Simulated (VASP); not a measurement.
# NpRh3 at 2 levels of theory: results, times and hardware

The system is a crystal of composition NpRh3. A run at the r²SCAN level (4 atoms, 8×8×8 k mesh) took 6.3 min in VASP, with 4 MPI ranks on an Intel Xeon Platinum 8559C (Emerald Rapids). Every run below took under ten minutes.

Cell: 4 atoms, space group Pm-3m, edges of 4.020 Å, angles of 90°, 16.24 Å³ per atom. Single points, computed with VASP 6.6.1. Settings: an 8×8×8 k mesh.
- PBE (plane waves to 500 eV with PAW (Np, Rh_pv); no spin polarisation): 5.0 min with 1 MPI rank on an Intel Xeon Platinum 8259CL (Cascade Lake); no gap, pressure −3.8 GPa
- r²SCAN (plane waves to 800 eV with PAW (Np, Rh_pv); spin-polarised; also populations): 6.3 min with 4 MPI ranks on an Intel Xeon Platinum 8559C (Emerald Rapids); no gap, pressure −0.9 GPa, net moment 1.79 μB

No ratio is drawn from the two times, since the runs differ in hardware and settings. The time of r²SCAN includes a first step with PBE, which took 2.4 min.

Each step of the r²SCAN run was launched with `mpirun -np 4 vasp_std > vasp.out`.

Times are wall-clock times, each measured once on a host shared with other jobs, which makes it rough. Some runs may not have reached the lowest state. The results hold for the settings shown, and need not be converged.
